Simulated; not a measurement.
# What r²SCAN and CCSD(T) cost for C4H8N2Si

C4H8N2Si (SMILES Cc1nc[nH]c1[SiH3]) has 15 atoms, and is taken here as neutral and with spin multiplicity 1. A run at the CCSD(T)/def2-SVP level (142 basis functions) needed 85 s, on 2 threads of an Intel Xeon at 2.5 GHz (Skylake/Cascade Lake). Every run below took under five minutes.

Neighbour distances include: Si–C 1.86 Å, C–N 1.32 to 1.39 Å, C–C 1.40 to 1.49 Å, Si–H 1.49 to 1.50 Å. Single points, run with an electronic-structure code. Each run used 2 threads of an Intel Xeon at 2.5 GHz (Skylake/Cascade Lake).
- MP2 (def2-TZVPP, 340 functions; 11 frozen orbitals): 48 s; energy −555.24570 hartree, correlation energy −1.17973 hartree
- CCSD(T) (def2-SVP, 142 functions; 11 frozen orbitals): 85 s; energy −554.72672 hartree, correlation energy −1.05710 hartree

No ratio is drawn from the two times, since the runs differ in settings.

Another geometry was used too. Neighbour distances include: Si–C 1.86 Å, C–N 1.31 to 1.38 Å, C–C 1.38 to 1.49 Å, Si–H 1.46 to 1.47 Å. Single point, run with an electronic-structure code. Settings: def2-SVP (142 functions); no search from other starts. r²SCAN-D4 took 8.7 s on 2 threads of an Intel Xeon at 2.5 GHz (Skylake/Cascade Lake). Result: energy −555.77069 hartree, HOMO–LUMO gap 5.12 eV.

The CCSD(T)/def2-SVP run was launched with `dft run input.yaml --threads 2 --pin off --max-ram 5220MiB --events-out events.jsonl --progress --plain --runs-dir runs`.

Times are wall-clock times, each measured once on a host shared with other jobs, which makes it rough. The program was a development build of December 2026, and later builds may differ in speed. Unless noted, its times include a search for a lower state from other starts. The results hold for the settings shown, and need not be converged.
